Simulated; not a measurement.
# Timings for CaTi23O48: PBEsol and HSE06

The system is a supercell of composition CaTi23O48 with a charge of −2 per cell. A run at the HSE06 level (72 atoms, 1×1×1 shifted k mesh) needed 17 s, on one NVIDIA GB200 GPU and 8 threads of an Arm Neoverse V2.

Cell: 72 atoms, edges of 9.183, 9.183 and 8.817 Å, angles of 90°, 10.33 Å³ per atom. Single point with forces, populations and analysis of states, computed with an electronic-structure code. Settings: plane waves to 420 eV with PAW; a 1×1×1 shifted k mesh; no spin polarisation; symmetry off. HSE06 took 17 s on one NVIDIA GB200 GPU and 8 threads of an Arm Neoverse V2. Result: gap 3.72 eV, largest force 0.423 eV/Å.

Starting cell: 72 atoms, edges of 9.183, 9.183 and 8.817 Å, angles of 90°, 10.33 Å³ per atom. Its atoms' positions may differ from those above. Relaxation of the atoms, run with an electronic-structure code. Further output: populations. Settings: plane waves to 420 eV with PAW; a 1×1×1 shifted k mesh; no spin polarisation; symmetry off. PBEsol took 5.9 s on one NVIDIA GB200 GPU and 8 threads of an Arm Neoverse V2. Result: gap 2.17 eV.

The HSE06 run was launched with `dft run in.yaml --threads 8 --pin off --max-ram 118750MiB --runs-dir r --events-out ev --progress --plain --backend cuda --devices 0, --max-vram 170GiB`.

Each time is the wall time of a single run on a shared host, where other jobs can slow it. Other jobs may have used the GPU too. The times of the program are those of a development build of December 2026. Gaps lie between the cell's highest filled and lowest empty level on the k mesh. The 1×1×1 mesh is coarse, and a denser one would cost more. The results hold for the settings shown, and need not be converged.
